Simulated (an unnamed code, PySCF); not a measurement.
How long does CCSDT(Q) take for CH4B?

CH4B has 6 atoms, and is taken here as neutral and with spin multiplicity 2. A run at the CCSDT(Q)/cc-pVDZ level (48 basis functions) took 45 s in the unnamed code, on 1 thread of an Intel Xeon at 2.8 GHz.

Neighbour distances: B–C 1.52 Å, C–H 1.09 Å, B–H 1.20 Å. Single points, run with the unnamed code. Each run used 1 thread of an Intel Xeon at 2.8 GHz.

Method               Basis                   Energy (hartree)  Correlation energy (hartree)  Wall time  Notes
BLYP                 cc-pVDZ (48 functions)  −65.23288         –                             0.81 s     unrestricted
PBE                  cc-pVDZ (48 functions)  −65.16662         –                             0.81 s     unrestricted
r²SCAN               cc-pVDZ (48 functions)  −65.23446         –                             1.7 s      unrestricted
HF                   cc-pVDZ (48 functions)  −64.82893         –                             0.30 s     unrestricted
B3LYP                cc-pVDZ (48 functions)  −65.28888         –                             0.96 s     unrestricted
PBE0                 cc-pVDZ (48 functions)  −65.18935         –                             0.90 s     unrestricted
ωB97M-V              cc-pVDZ (48 functions)  −65.22799         –                             2.7 s      unrestricted
B2PLYP               cc-pVDZ (48 functions)  −65.19558         –                             1.1 s      2 frozen orbitals; unrestricted
MP2                  cc-pVDZ (48 functions)  −65.02988         −0.20398                      0.36 s     2 frozen orbitals; restricted open-shell
RPA@PBE              cc-pVDZ (48 functions)  −65.20392         −0.38846                      0.97 s     2 frozen orbitals; unrestricted
FIC-NEVPT4(SD)(9,9)  cc-pVDZ (48 functions)  −65.06809         –                             22 s       frozen core; restricted open-shell
CCSD(T)              cc-pVDZ (48 functions)  −65.07142         −0.24250                      1.4 s      2 frozen orbitals; unrestricted
CCSDT                6-31G (26 functions)    −64.95198         −0.15255                      15 s       2 frozen orbitals; unrestricted; no search from other starts; also forces
CCSDT(Q)             cc-pVDZ (48 functions)  −65.07244         −0.24351                      45 s       2 frozen orbitals; unrestricted

No ratio to PBE/cc-pVDZ is drawn for the higher levels, because of different settings or searches for a lower state. CCSDT(Q)/cc-pVDZ lies 1.02 millihartree below CCSD(T)/cc-pVDZ.

Another geometry was used too. Neighbour distances: B–C 1.53 Å, C–H 1.10 Å, B–H 1.21 Å. Single points, run with PySCF 2.14.0 (with in-house routines). Settings: unrestricted. Each one ran with 1 thread of an Intel Xeon 6975P-C (Granite Rapids).

Method   Basis                        Energy (hartree)  Correlation energy (hartree)  Dipole (D)  Notes
HF       ma-def2-TZVP (94 functions)  −64.84790         –                             0.98        density fitting
M06-2X   def2-TZVP (86 functions)     −65.26597         –                             1.22        density fitting
MP2      ma-def2-TZVP (94 functions)  −65.08605         −0.23815                      –           2 frozen orbitals
CCSD(T)  ma-def2-TZVP (94 functions)  −65.12921         −0.28130                      –           2 frozen orbitals

No ratio to HF/ma-def2-TZVP is drawn for M06-2X/def2-TZVP, MP2/ma-def2-TZVP or CCSD(T)/ma-def2-TZVP, since the runs differ in settings. MP2/ma-def2-TZVP gives 85 % of the correlation energy of CCSD(T)/ma-def2-TZVP.

The CCSDT(Q)/cc-pVDZ run was launched with:
    dft run in.yaml --threads 1 --pin off --events-out ev --progress --plain --max-ram 2393MiB

Each time is the wall time of a single run on a shared host, where other jobs can slow it. The unnamed code was a development build of December 2026, and later builds may differ in speed. Unless noted, its times include a search for a lower state from other starts. Results belong to these settings; their convergence is not shown here.
